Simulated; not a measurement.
# How long does CCSD(T) take for C2H4CuNS?

C2H4CuNS (SMILES CC#[N+][Cu-][SH]) has 9 atoms, and is taken here as neutral and with spin multiplicity 1. A run at the CCSD(T)/def2-TZVPP level (255 basis functions) needed 73 s, on 4 threads of an AMD EPYC 9R45 (Zen 5). Every run below took under five minutes.

Neighbour distances include: Cu–S 2.13 Å, Cu–N 1.85 Å, C–N 1.15 Å, C–C 1.44 Å. Single points, computed with an electronic-structure code. Hardware for each run: 4 threads of an AMD EPYC 9R45 (Zen 5).

| Method | Basis | Energy (hartree) | Correlation energy (hartree) | HOMO–LUMO gap (eV) | Dipole (D) | Wall time | Notes |
| --- | --- | --- | --- | --- | --- | --- | --- |
| LDA | def2-TZVPP (255 functions) | −2166.91031 | – | 2.59 | – | 0.81 s |  |
| revPBE-D4 | def2-TZVPP (255 functions) | −2172.02315 | – | 2.65 | – | 1.1 s |  |
| B97M-V | def2-TZVPP (255 functions) | −2171.76269 | – | 3.07 | – | 3.9 s |  |
| r²SCAN-D4 | def2-TZVPP (255 functions) | −2172.09578 | – | 3.00 | 9.98 | 2.2 s | also forces |
| BHLYP-D4 | def2-TZVPP (255 functions) | −2172.06271 | – | 6.54 | – | 1.9 s |  |
| HSE06-D4 | def2-TZVPP (255 functions) | −2171.64739 | – | 3.79 | – | 2.0 s |  |
| PBE0-D4 | def2-TZVPP (255 functions) | −2171.66541 | – | 4.56 | – | 1.8 s |  |
| PBE-QIDH | def2-TZVPP (255 functions) | −2171.29922 | – | – | – | 3.0 s | 17 frozen orbitals |
| MP2 | def2-QZVPP (461 functions) | −2170.45900 | −1.31364 | – | – | 9.5 s | 17 frozen orbitals |
| RPA@PBE | def2-TZVPP (255 functions) | −2170.76824 | −1.77955 | – | – | 2.5 s | 17 frozen orbitals |
| CCSD(T) | def2-TZVPP (255 functions) | −2170.32904 | −1.24176 | – | – | 73 s | 17 frozen orbitals |

On like hardware and at like settings, PBE-QIDH/def2-TZVPP took about 2.6 times as long as revPBE-D4/def2-TZVPP, RPA@PBE/def2-TZVPP about 2.1 times and CCSD(T)/def2-TZVPP about 63 times. No ratio to revPBE-D4/def2-TZVPP is drawn for r²SCAN-D4/def2-TZVPP or MP2/def2-QZVPP, since the runs differ in settings.

The CCSD(T)/def2-TZVPP run was launched with `dft run in.yaml --threads 4 --pin off --events-out ev --progress --plain --max-ram 10444MiB`.

Each time is the wall time of a single run on a shared host, where other jobs can slow it. The program was a development build of December 2026, and later builds may differ in speed. Unless noted, its times include a search for a lower state from other starts. The results hold for the settings shown, and need not be converged.
